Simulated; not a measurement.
# Timings for C4H4Ge: HF and r²SCAN

C4H4Ge (SMILES [CH][C][Ge-2][CH+][CH2+]) has 9 atoms, and is taken here as neutral and with spin multiplicity 1. A run at the r²SCAN-D4/def2-SVP level (108 basis functions) took 2.0 s, on 2 threads of an Arm Neoverse V2. Every run below took under ten seconds.

Neighbour distances: Ge–C 1.95 to 2.01 Å, C–C 1.21 to 1.33 Å, C–H 1.06 to 1.09 Å. Single points, computed with an electronic-structure code. Hardware for each run: 2 threads of an Arm Neoverse V2.
- r²SCAN-D4 (def2-SVP, 108 functions; no search from other starts): 2.0 s; energy −2231.22677 hartree, HOMO–LUMO gap 2.35 eV
- HF (STO-3G, 42 functions): 0.20 s; energy −2203.53428 hartree

No cost ratio is given, since the runs differ in settings.

The r²SCAN-D4/def2-SVP run was launched with `dft run input.yaml --threads 2 --pin off --max-ram 5220MiB --events-out events.jsonl --progress --plain --runs-dir runs`.

Each time is the wall time of a single run on a shared host, where other jobs can slow it. The program was a development build of December 2026, and later builds may differ in speed. Unless noted, its times include a search for a lower state from other starts. Results belong to these settings; their convergence is not shown here.
